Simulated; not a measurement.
# Y2Hf2F at 2 levels of theory: results, times and hardware

The system is a crystal of composition Y2Hf2F. A run at the r²SCAN level (5 atoms, 8×8×4 k mesh) needed 48 s, on 1 thread of an Intel Xeon Platinum 8259CL (Cascade Lake). Every run below took under five minutes.

Starting cell: 5 atoms, space group P-4m2, edges of 3.960, 3.960 and 6.274 Å, angles of 90°, 19.68 Å³ per atom. Relaxation of cell and atoms, computed with an electronic-structure code. Settings: plane waves to 420 eV with PAW; a 4×4×3 k mesh; no spin polarisation. PBE took 78 s on 1 thread of an Intel Xeon Platinum 8259CL (Cascade Lake). Result: relaxed volume 23.70 Å³/atom, no gap.

Another cell: 5 atoms, space group P-4m2, edges of 3.793, 3.793 and 8.250 Å, angles of 90°, 23.73 Å³ per atom. Single point with forces and stress, computed with an electronic-structure code. Settings: plane waves to 500 eV with PAW; an 8×8×4 k mesh; no spin polarisation. r²SCAN took 48 s on 1 thread of an Intel Xeon Platinum 8259CL (Cascade Lake). Result: no gap, pressure −0.5 GPa, largest force 0.196 eV/Å.

The r²SCAN run was launched with `dft run input.yaml --threads 1 --pin off --max-ram 2560MiB --backend cpu --events-out ev --progress --plain --runs-dir out`.

Times are wall-clock times, each measured once on a shared host, where other jobs can slow it. The times of the program are those of a development build of December 2026. The results hold for the settings shown, and need not be converged.
